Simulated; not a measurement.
# Hf2H4O4Cl4: results and run times by method

Hf2H4O4Cl4 has 14 atoms, and is taken here as neutral and with spin multiplicity 1. A run at the CCSD(T)/def2-TZVPP level needed 47 s, on one NVIDIA H100 GPU and 4 threads of an AMD EPYC 7R13 (Zen 3).

Neighbour distances include: Hf–Hf 3.81 Å, Hf–Cl 2.35 to 2.85 Å, Hf–O 1.92 to 2.03 Å, Hf–H 2.44 Å. The geometry comes from a search for a transition state. Single points, computed with an electronic-structure code. Settings: def2-TZVPP; core potential. Each one ran with one NVIDIA H100 GPU and 4 threads of an AMD EPYC 7R13 (Zen 3).

| Method | Energy (hartree) | Dipole (D) | Wall time | Notes |
| --- | --- | --- | --- | --- |
| LDA | −2232.65452 | 5.67 | 3.2 s | also forces |
| PBE-D4 | −2239.95004 | 5.61 | 4.3 s | also forces |
| B97M-V | −2240.41273 | 5.59 | 5.3 s | also forces |
| r²SCAN-D4 | −2240.75843 | 5.68 | 3.8 s | also forces |
| B3LYP-D4 | −2241.07824 | 5.58 | 5.3 s | also forces |
| PBE0-D4 | −2240.01947 | 5.62 | 4.3 s | also forces |
| ωB97M-V | −2240.63502 | 5.60 | 5.6 s | also forces |
| PBE-QIDH | −2239.48454 | – | 5.7 s |  |
| MP2 | −2237.94173 | – | 2.7 s |  |
| CCSD(T) | −2238.08622 | – | 47 s |  |

No ratio to PBE-D4 is drawn for the higher levels, because of different settings or a GPU on a shared host.

Each time is the wall time of a single run on a shared host, where other jobs can slow it. Other jobs may have used the GPU too. The times of the program are those of a development build of December 2026. Unless noted, its times include a search for a lower state from other starts. Results belong to these settings; their convergence is not shown here.
